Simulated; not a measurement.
# The cost of calculations on C2H5ClFGe

C2H5ClFGe (SMILES [F][GeH]1[CH2]C[Cl+]1) has 10 atoms, and is taken here with a charge of +1 and with spin multiplicity 1. A run at the CCSD(T)/def2-SVP level (117 basis functions) took 39 s, on 2 threads of an Intel Xeon at 2.5 GHz (Skylake/Cascade Lake). Every run below took under a minute.

Neighbour distances include: Ge–Cl 2.42 Å, Ge–F 1.71 Å, Ge–C 1.96 Å, C–Cl 1.90 Å. Single points, run with an electronic-structure code. Each run used 2 threads of an Intel Xeon at 2.5 GHz (Skylake/Cascade Lake).

| Method | Basis | Energy (hartree) | Correlation energy (hartree) | HOMO–LUMO gap (eV) | Wall time | Notes |
| --- | --- | --- | --- | --- | --- | --- |
| PBE0 | def2-TZVPD (259 functions) | −2715.50204 | – | 7.83 | 38 s | also forces |
| MP2 | def2-TZVPP (253 functions) | −2713.82204 | −1.01442 | – | 23 s | 17 frozen orbitals |
| CCSD(T) | def2-SVP (117 functions) | −2713.03875 | −0.87580 | – | 39 s | 17 frozen orbitals |

No ratio to PBE0/def2-TZVPD is drawn for MP2/def2-TZVPP or CCSD(T)/def2-SVP, since the runs differ in settings.

Another geometry was used too. Neighbour distances include: Ge–Cl 2.39 Å, Ge–F 1.72 Å, Ge–C 2.03 Å, C–Cl 1.80 Å. Single point, run with an electronic-structure code. Settings: def2-SVP (117 functions); no search from other starts. r²SCAN-D4 took 6.7 s on 2 threads of an Intel Xeon at 2.5 GHz (Skylake/Cascade Lake). Result: energy −2715.33789 hartree.

The CCSD(T)/def2-SVP run was launched with `dft run input.yaml --threads 2 --pin off --max-ram 4350MiB --events-out events.jsonl --progress --plain --runs-dir runs`.

Times are wall-clock times, each measured once on a host shared with other jobs, which makes it rough. The times of the program are those of a development build of December 2026. Unless noted, its times include a search for a lower state from other starts. The results hold for the settings shown, and need not be converged.
